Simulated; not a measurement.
Timings for C5H5NO3: r²SCAN, CCSD(T) and more

C5H5NO3 (SMILES COc1cnc(C=O)o1) has 14 atoms, and is taken here as neutral and with spin multiplicity 1. A run at the CCSD(T)/def2-SVP level (151 basis functions) finished in 3.4 min, on 2 threads of an Intel Xeon at 2.5 GHz (Skylake/Cascade Lake). Every run below took under five minutes.

Neighbour distances: C–O 1.22 to 1.44 Å, C–N 1.32 to 1.37 Å, C–C 1.39 to 1.46 Å, C–H 1.10 to 1.13 Å. Single points, computed with an electronic-structure code. Each one ran with 2 threads of an Intel Xeon at 2.5 GHz (Skylake/Cascade Lake).

Method   Basis                       Energy (hartree)  Correlation energy (hartree)  Wall time  Notes
MP2      def2-TZVPP (349 functions)  −473.10121        −1.68294                      73 s       9 frozen orbitals
CCSD(T)  def2-SVP (151 functions)    −472.31395        −1.44628                      3.4 min    9 frozen orbitals

No ratio is drawn from the two times, since the runs differ in settings.

Another geometry was used too. Neighbour distances: C–O 1.20 to 1.42 Å, C–N 1.30 to 1.34 Å, C–C 1.38 to 1.45 Å, C–H 1.07 to 1.11 Å. Single point, run with an electronic-structure code. Settings: def2-SVP (151 functions); no search from other starts. r²SCAN-D4 took 8.1 s on 2 threads of an Intel Xeon at 2.5 GHz (Skylake/Cascade Lake). Result: energy −473.31612 hartree, HOMO–LUMO gap 3.39 eV.

The CCSD(T)/def2-SVP run was launched with:
    dft run input.yaml --threads 2 --pin off --max-ram 5220MiB --events-out events.jsonl --progress --plain --runs-dir runs

Times are wall-clock times, each measured once on a host shared with other jobs, which makes it rough. The program was a development build of December 2026, and later builds may differ in speed. Unless noted, its times include a search for a lower state from other starts. The results hold for the settings shown, and need not be converged.
